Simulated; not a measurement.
# Sn7NO16 at 3 levels of theory: results, times and hardware

The system is a supercell of composition Sn7NO16 with a charge of +1 per cell. A run at the HSE06 level (24 atoms, 1×1×1 shifted k mesh) needed 9.4 s, on 8 threads of an Intel Xeon 6975P-C (Granite Rapids), building on an earlier run. Every run below took under ten seconds.

Cell: 24 atoms, edges of 6.827, 6.827 and 6.476 Å, angles of 90°, 12.58 Å³ per atom. Single points with forces, computed with an electronic-structure code. Settings: a 1×1×1 shifted k mesh; no spin polarisation. Hardware for each run: 8 threads of an Intel Xeon 6975P-C (Granite Rapids).

| Method | Basis | Gap (eV) | Largest force (eV/Å) | Wall time | Notes |
| --- | --- | --- | --- | --- | --- |
| PBE | PAW (an earlier set), 550 eV | 1.65 | 0.035 | 1.7 s |  |
| r²SCAN | PAW (an earlier set), 500 eV | 1.98 | 0.686 | 2.3 s |  |
| HSE06 | PAW (an earlier set), 420 eV | 3.24 | 1.689 | 9.4 s | started from an earlier run; also populations and analysis of states |

No ratio to PBE is drawn for r²SCAN or HSE06, since the runs differ in settings.

The HSE06 run was launched with `dft run input.yaml --threads 8 --pin off --max-ram 18841MiB --backend cpu --events-out ev --progress --plain --runs-dir out`.

Each time is the wall time of a single run on a shared host, where other jobs can slow it. The times of the program are those of a development build of December 2026. Gaps lie between the cell's highest filled and lowest empty level on the k mesh. The 1×1×1 mesh is coarse, and a denser one would cost more. The results hold for the settings shown, and need not be converged.
